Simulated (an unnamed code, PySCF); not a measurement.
Timings for C3H9NSi: r²SCAN, CCSD(T) and more

C3H9NSi (SMILES N[SiH]1CCC1) has 14 atoms, and is taken here as neutral and with spin multiplicity 1. A run at the CCSD(T)/def2-SVP level (119 basis functions) needed 16 s in the unnamed code, on 2 threads of an Intel Xeon at 2.7 GHz.

Neighbour distances include: Si–N 1.73 Å, Si–C 1.90 to 1.91 Å, C–C 1.56 Å, Si–H 1.49 Å. Single points, run with the unnamed code. Each run used 2 threads of an Intel Xeon at 2.7 GHz.

Method   Basis                       Energy (hartree)  Correlation energy (hartree)  Wall time  Notes
MP2      def2-TZVPP (292 functions)  −463.17432        −0.85496                      11 s       9 frozen orbitals
CCSD(T)  def2-SVP (119 functions)    −462.79140        −0.77462                      16 s       9 frozen orbitals

No ratio is drawn from the two times, since the runs differ in settings.

Another geometry was used too. Neighbour distances include: Si–N 1.72 Å, Si–C 1.91 to 1.92 Å, C–C 1.54 Å, Si–H 1.46 Å. NMR calculation, run with PySCF 2.14.0 (with in-house routines). Settings: def2-TZVP (215 functions); density fitting; continuum solvent, dimethylsulfoxide; mPW1PW91. Result: mean C shielding 168.4 ppm, mean H shielding 29.96 ppm, HOMO–LUMO gap 7.88 eV.

Another geometry was used too. Neighbour distances include: Si–N 1.73 Å, Si–C 1.90 to 1.91 Å, C–C 1.54 Å, Si–H 1.47 Å. Single point, run with the unnamed code. Settings: def2-SVP (119 functions); no search from other starts. r²SCAN-D4 took 2.0 s on 2 threads of an Intel Xeon at 2.7 GHz. Result: energy −463.63176 hartree.

The CCSD(T)/def2-SVP run was launched with:
    dft run input.yaml --threads 2 --pin off --max-ram 4350MiB --events-out events.jsonl --progress --plain --runs-dir runs

Each time is the wall time of a single run on a host shared with other jobs, which makes it rough. The times of the unnamed code are those of a development build of December 2026. Unless noted, its times include a search for a lower state from other starts. The results hold for the settings shown, and need not be converged.
